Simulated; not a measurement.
# The cost of calculations on C4H5FO2

C4H5FO2 (SMILES O=CC1COC1F) has 12 atoms, and is taken here as neutral and with spin multiplicity 1. A run at the CCSD(T)/def2-SVP level (123 basis functions) took 46 s, on 2 threads of an Intel Xeon at 2.5 GHz (Skylake/Cascade Lake). Every run below took under a minute.

Neighbour distances: C–F 1.37 Å, C–O 1.20 to 1.44 Å, C–C 1.51 to 1.55 Å, C–H 1.10 to 1.12 Å. Single points, run with an electronic-structure code. Hardware for each run: 2 threads of an Intel Xeon at 2.5 GHz (Skylake/Cascade Lake).
- MP2 (def2-TZVPP, 287 functions; 7 frozen orbitals): 25 s; energy −405.01501 hartree, correlation energy −1.35272 hartree
- CCSD(T) (def2-SVP, 123 functions; 7 frozen orbitals): 46 s; energy −404.33101 hartree, correlation energy −1.14953 hartree

No cost ratio is given, since the runs differ in settings.

Another geometry was used too. Neighbour distances: C–F 1.37 Å, C–O 1.19 to 1.43 Å, C–C 1.50 to 1.54 Å, C–H 1.09 to 1.11 Å. Single point, run with an electronic-structure code. Settings: def2-SVP (123 functions); no search from other starts. r²SCAN-D4 took 4.8 s on 2 threads of an Intel Xeon at 2.5 GHz (Skylake/Cascade Lake). Result: energy −405.15610 hartree, HOMO–LUMO gap 4.50 eV.

The CCSD(T)/def2-SVP run was launched with `dft run input.yaml --threads 2 --pin off --max-ram 5220MiB --events-out events.jsonl --progress --plain --runs-dir runs`.

Times are wall-clock times, each measured once on a shared host, where other jobs can slow it. The program was a development build of December 2026, and later builds may differ in speed. Unless noted, its times include a search for a lower state from other starts. Results belong to these settings; their convergence is not shown here.
